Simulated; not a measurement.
# WSi54: results and run times by method

The system is a supercell of composition WSi54 with a charge of +1 per cell. A run at the HSE06 level (55 atoms, 1×1×1 shifted k mesh) needed 3.6 min, on 8 threads of an Arm Neoverse V2, building on an earlier run. Every run below took under five minutes.

Cell: 55 atoms, edges of 11.603 Å, angles of 60°, 20.08 Å³ per atom. Single points with forces, computed with an electronic-structure code. Settings: spin-polarised; total moment held. Hardware for each run: 8 threads of an Arm Neoverse V2.

| Method | Basis | k mesh | Gap (eV) | Largest force (eV/Å) | Net moment (μB) | Wall time | Notes |
| --- | --- | --- | --- | --- | --- | --- | --- |
| PBE | PAW (an earlier set), 420 eV | 2×2×2 shifted | 0.05 | 0.001 | 1.00 | 26 s | started from an earlier run; also populations, field gradients and analysis of states |
| r²SCAN | PAW (an earlier set), 500 eV | 2×2×2 shifted | 0.09 | 0.189 | 1.00 | 2.1 min |  |
| HSE06 | PAW (an earlier set), 420 eV | 1×1×1 shifted | – | 0.568 | – | 3.6 min | started from an earlier run; also populations, field gradients and analysis of states |

No ratio to PBE is drawn for r²SCAN or HSE06, since the runs differ in settings. At one k point in this cell, the results of HSE06 may be off.

The HSE06 run was launched with `dft run input.yaml --threads 8 --pin off --max-ram 18841MiB --backend cpu --events-out ev --progress --plain --runs-dir out`.

Times are wall-clock times, each measured once on a shared host, where other jobs can slow it. The times of the program are those of a development build of December 2026. With spin, its times can include a search for a lower state. Gaps lie between the cell's highest filled and lowest empty level on the k mesh. The results hold for the settings shown, and need not be converged.
